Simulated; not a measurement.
C4H7N at 8 levels of theory: results, times and hardware

C4H7N (SMILES CC1(C)C=N1) has 12 atoms, and is taken here as neutral and with spin multiplicity 1. A run at the CCSD(T)/def2-TZVPP level (253 basis functions) finished in 1.7 min, on 4 threads of an Arm Neoverse V2. Every run below took under five minutes.

Neighbour distances: C–N 1.25 to 1.53 Å, C–C 1.45 to 1.50 Å, C–H 1.08 to 1.09 Å. Single points, run with an electronic-structure code. Each one ran with 4 threads of an Arm Neoverse V2.

Method     Basis                       Energy (hartree)  Correlation energy (hartree)  HOMO–LUMO gap (eV)  Dipole (D)  Wall time  Notes
PBE-D4     def2-TZVPP (253 functions)  −211.12711        –                             4.44                2.08        1.9 s      also forces
r²SCAN-D4  def2-TZVPP (253 functions)  −211.27013        –                             4.89                2.15        3.3 s      also forces
B3LYP-D4   def2-TZVPP (253 functions)  −211.41515        –                             6.42                2.18        3.0 s      also forces
PBE0-D4    def2-TZVPP (253 functions)  −211.14712        –                             6.90                –           1.9 s
ωB97X-V    def2-TZVPP (253 functions)  −211.33619        –                             11.65               –           5.5 s
B2PLYP     def2-TZVPP (253 functions)  −211.20705        –                             –                   –           3.8 s      5 frozen orbitals
MP2        def2-QZVPP (495 functions)  −210.93436        −0.92680                      –                   –           25 s       5 frozen orbitals
CCSD(T)    def2-TZVPP (253 functions)  −210.94409        −0.94620                      –                   –           1.7 min    5 frozen orbitals

At the same numerical settings on the same kind of machine, r²SCAN-D4/def2-TZVPP took about 1.8 times as long as PBE-D4/def2-TZVPP, and B3LYP-D4/def2-TZVPP about 1.6 times. No ratio to PBE-D4/def2-TZVPP is drawn for the other higher levels, since the runs differ in settings.

The CCSD(T)/def2-TZVPP run was launched with:
    dft run in.yaml --threads 4 --pin off --events-out ev --progress --plain --max-ram 10444MiB

Times are wall-clock times, each measured once on a shared host, where other jobs can slow it. The times of the program are those of a development build of December 2026. Unless noted, its times include a search for a lower state from other starts. Results belong to these settings; their convergence is not shown here.
